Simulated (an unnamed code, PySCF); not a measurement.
HfI3Cl: results and run times by method

HfI3Cl (SMILES [Cl][Hf]([I])([I])[I]) has 5 atoms, and is taken here as neutral and with spin multiplicity 1. A run at the CCSD(T)/def2-SVP level (128 basis functions) finished in 16 s in the unnamed code, on 4 threads of an Arm Neoverse V2.

Neighbour distances: Hf–I 2.68 Å, Hf–Cl 2.31 Å. Single points, run with the unnamed code. Settings: core potential. Each run used 4 threads of an Arm Neoverse V2.

Method      Basis                       Energy (hartree)  Correlation energy (hartree)  HOMO–LUMO gap (eV)  Dipole (D)  Wall time  Notes
LDA         def2-TZVPP (248 functions)  −1398.82764       –                             3.59                –           2.4 s
BLYP-D4     def2-TZVPP (248 functions)  −1401.48600       –                             3.60                –           3.8 s
B97M-V      def2-TZVPP (248 functions)  −1401.50548       –                             4.12                –           18 s
r²SCAN-D4   def2-TZVPP (248 functions)  −1402.01193       –                             4.07                0.35        11 s       also forces
HSE06-D4    def2-TZVPP (248 functions)  −1401.53505       –                             4.66                –           8.0 s
PBE0-D4     def2-TZVPP (248 functions)  −1401.54820       –                             5.41                –           7.0 s
r²SCAN0-D4  def2-TZVPP (248 functions)  −1401.88980       –                             5.70                –           12 s
B2PLYP      def2-TZVPP (248 functions)  −1400.93414       –                             –                   –           13 s       17 frozen orbitals
MP2         def2-TZVPP (248 functions)  −1399.29026       −1.99896                      –                   –           8.0 s      17 frozen orbitals
RPA@PBE     def2-TZVPP (248 functions)  −1399.81290       −2.59405                      –                   –           15 s       17 frozen orbitals
CCSD(T)     def2-SVP (128 functions)    −1397.83581       −0.75283                      –                   –           16 s       17 frozen orbitals

On like hardware and at like settings, B2PLYP/def2-TZVPP took about 5.4 times as long as LDA/def2-TZVPP, MP2/def2-TZVPP about 3.3 times and RPA@PBE/def2-TZVPP about 6.0 times. No ratio to LDA/def2-TZVPP is drawn for r²SCAN-D4/def2-TZVPP or CCSD(T)/def2-SVP, since the runs differ in settings.

Neighbour distances: Hf–I 2.68 Å, Hf–Cl 2.31 Å. Single points, computed with PySCF 2.14.0. Settings: density fitting; core potential. Each one ran with 2 threads of an Intel Xeon 6975P-C (Granite Rapids).

Method     Basis                       Energy (hartree)  Correlation energy (hartree)  HOMO–LUMO gap (eV)  Dipole (D)  Notes
PBE-D4     def2-TZVPP (248 functions)  −1401.46716       –                             3.64                0.36
r²SCAN-D4  def2-TZVPP (248 functions)  −1402.01204       –                             4.07                0.35
ωB97M-V    def2-TZVPP (248 functions)  −1401.50973       –                             9.30                0.20
B2PLYP     def2-TZVPP (248 functions)  −1400.93414       –                             –                   –           17 frozen orbitals
MP2        def2-TZVPP (248 functions)  −1399.29014       −1.99893                      –                   –           17 frozen orbitals
CCSD(T)    def2-SVP (128 functions)    −1397.83606       −0.75315                      –                   –           17 frozen orbitals

The CCSD(T)/def2-SVP (unnamed code) run was launched with:
    dft run in.yaml --threads 4 --pin off --events-out ev --progress --plain --max-ram 11315MiB

Times are wall-clock times, each measured once on a shared host, where other jobs can slow it. The unnamed code was a development build of December 2026, and later builds may differ in speed. Unless noted, its times include a search for a lower state from other starts. Results belong to these settings; their convergence is not shown here.
